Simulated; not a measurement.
Timings for C2H12N4Si: PBE, B3LYP and more

C2H12N4Si has 19 atoms, and is taken here as neutral and with spin multiplicity 1. A geometry optimisation at the B3LYP-D4/6-31G level (91 basis functions) needed 4.2 min, on 1 thread of an Intel Xeon at 2.5 GHz (Skylake/Cascade Lake). Every run below took under five minutes.

Neighbour distances at the start: Si–N 1.82 Å, C–N 1.47 Å, N–H 1.06 Å, C–H 1.11 Å. Geometry optimisations, run with an electronic-structure code.

Method     Basis                  Energy (hartree)  Dipole (D)  Wall time  Hardware
PBE-D4     STO-3G (51 functions)  −584.24799        0.86        82 s       1 thread, Arm Neoverse V2
r²SCAN-D4  STO-3G (51 functions)  −584.62433        0.77        41 s       1 thread, AMD EPYC 9B45 (Zen 5)
B3LYP-D4   6-31G (91 functions)   −591.94025        0.68        4.2 min    1 thread, Intel Xeon at 2.5 GHz (Skylake/Cascade Lake)

No ratio to PBE-D4/STO-3G is drawn for r²SCAN-D4/STO-3G or B3LYP-D4/6-31G, since the runs differ in hardware or settings.

The B3LYP-D4/6-31G run was launched with:
    dft run input.yaml --threads 1 --pin off --max-ram 2048MiB --backend cpu --events-out ev --progress --plain --runs-dir out

Each time is the wall time of a single run on a shared host, where other jobs can slow it. The program was a development build of December 2026, and later builds may differ in speed. Unless noted, its times include a search for a lower state from other starts. Results belong to these settings; their convergence is not shown here.
